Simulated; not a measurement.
# In14SnO24: results and run times by method

The system is a supercell of composition In14SnO24 with a charge of −2 per cell. A run at the HSE06 level (39 atoms, 1×1×1 shifted k mesh) took 49 s, on 8 threads of an Intel Xeon Platinum 8375C (Ice Lake). Every run below took under a minute.

Cell: 39 atoms, edges of 8.910 Å, angles of 109.5°, 13.96 Å³ per atom. Single points with forces, run with an electronic-structure code. Settings: no spin polarisation.
- LDA (plane waves to 420 eV with PAW (an earlier set); 1×1×1 shifted mesh): 3.2 s on 8 threads of an Intel Xeon Platinum 8375C (Ice Lake); gap 3.03 eV, largest force 0.549 eV/Å
- PBE (plane waves to 420 eV with PAW (an earlier set); 2×2×2 shifted mesh): 9.9 s on 8 threads of an Intel Xeon Platinum 8375C (Ice Lake); gap 1.95 eV, largest force 0.041 eV/Å
- r²SCAN (plane waves to 500 eV with PAW (an earlier set); 1×1×1 shifted mesh): 6.8 s on 8 threads of an Intel Xeon Platinum 8375C (Ice Lake); gap 3.63 eV, largest force 0.363 eV/Å
- HSE06 (plane waves to 420 eV with PAW (an earlier set); 1×1×1 shifted mesh): 49 s on 8 threads of an Intel Xeon Platinum 8375C (Ice Lake); gap 4.67 eV, largest force 0.566 eV/Å
- HSE06 (plane waves to 420 eV with PAW (an earlier set); 1×1×1 shifted mesh): 12 s on one NVIDIA H100 GPU and 2 threads of an AMD EPYC 7R13 (Zen 3); gap 4.67 eV, largest force 0.566 eV/Å

On like hardware and at like settings, HSE06 (CPU) took about 15 times as long as LDA. No ratio to LDA is drawn for r²SCAN or HSE06 (GPU), since the runs differ in hardware or settings. The gap is 1.64 eV wider with HSE06 (CPU) than with LDA.

The HSE06 (CPU) run was launched with `dft run input.yaml --threads 8 --pin off --max-ram 18841MiB --backend cpu --events-out ev --progress --plain --runs-dir out`.

Times are wall-clock times, each measured once on a host shared with other jobs, which makes it rough. Other jobs may have used the GPU too. The program was a development build of December 2026, and later builds may differ in speed. Gaps lie between the cell's highest filled and lowest empty level on the k mesh. The 1×1×1 mesh is coarse, and a denser one would cost more. The results hold for the settings shown, and need not be converged.
